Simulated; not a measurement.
# What PBE and CCSD(T) cost for NiP2H6Cl2

NiP2H6Cl2 has 11 atoms, and is taken here with a charge of +1 and with spin multiplicity 2. A run at the CCSD(T)/def2-SVP level (133 basis functions) finished in 1.9 min, on 4 threads of an Arm Neoverse V1, building on an earlier run.

Neighbour distances: Ni–Cl 2.20 Å, Ni–P 2.17 Å, P–H 1.41 to 1.43 Å. Single points, run with an electronic-structure code. Settings: unrestricted; no search from other starts. Each one ran with 4 threads of an Arm Neoverse V1.
- PBE-D4 (def2-TZVP, 229 functions; started from an earlier run): 14 s; energy −3113.99431 hartree
- r²SCAN-D4 (def2-TZVP, 229 functions; started from an earlier run): 58 s; energy −3114.78630 hartree
- PBE0-D4 (def2-TZVP, 229 functions): 64 s; energy −3114.08651 hartree
- CCSD(T) (def2-SVP, 133 functions; 25 frozen orbitals; started from an earlier run): 1.9 min; energy −3110.87394 hartree, correlation energy −1.01366 hartree

No ratio to PBE-D4/def2-TZVP is drawn for r²SCAN-D4/def2-TZVP, PBE0-D4/def2-TZVP or CCSD(T)/def2-SVP, because of different settings or a start from an earlier run. ⟨S²⟩ of the unrestricted determinant reaches 1.36, against 0.75 for a pure spin state.

The CCSD(T)/def2-SVP run was launched with `dft run in.yaml --threads 4 --pin off --events-out ev --progress --plain --max-ram 8704MiB`.

Times are wall-clock times, each measured once on a host shared with other jobs, which makes it rough. The program was a development build of December 2026, and later builds may differ in speed. Results belong to these settings; their convergence is not shown here.
